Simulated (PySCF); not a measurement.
# C7H4F4 at 2 levels of theory: results, times and hardware

C7H4F4 (SMILES F[C]1C=CC(C(F)(F)F)=C[CH+]1) has 15 atoms, and is taken here with a charge of +1 and with spin multiplicity 2. A run at the ωB97X-D3(BJ)/ma-def2-SVP level (218 basis functions) finished in 36 s in PySCF, on 1 thread of an Arm Neoverse V2.

Neighbour distances: C–F 1.28 to 1.32 Å, C–C 1.37 to 1.52 Å, C–H 1.09 Å. Single points, computed with PySCF 2.14.0 (with in-house routines). Settings: unrestricted; density fitting. Each run used 1 thread of an Arm Neoverse V2.

| Method | Basis | Energy (hartree) | Wall time | Notes |
| --- | --- | --- | --- | --- |
| LDA | cc-pVDZ (174 functions) | −663.25714 | 25 s |  |
| ωB97X-D3(BJ) | ma-def2-SVP (218 functions) | −667.94374 | 36 s | continuum solvent, acetonitrile |

No ratio is drawn from the two times, since the runs differ in settings.

Times are wall-clock times, each measured once on a host shared with other jobs, which makes it rough. Results belong to these settings; their convergence is not shown here.
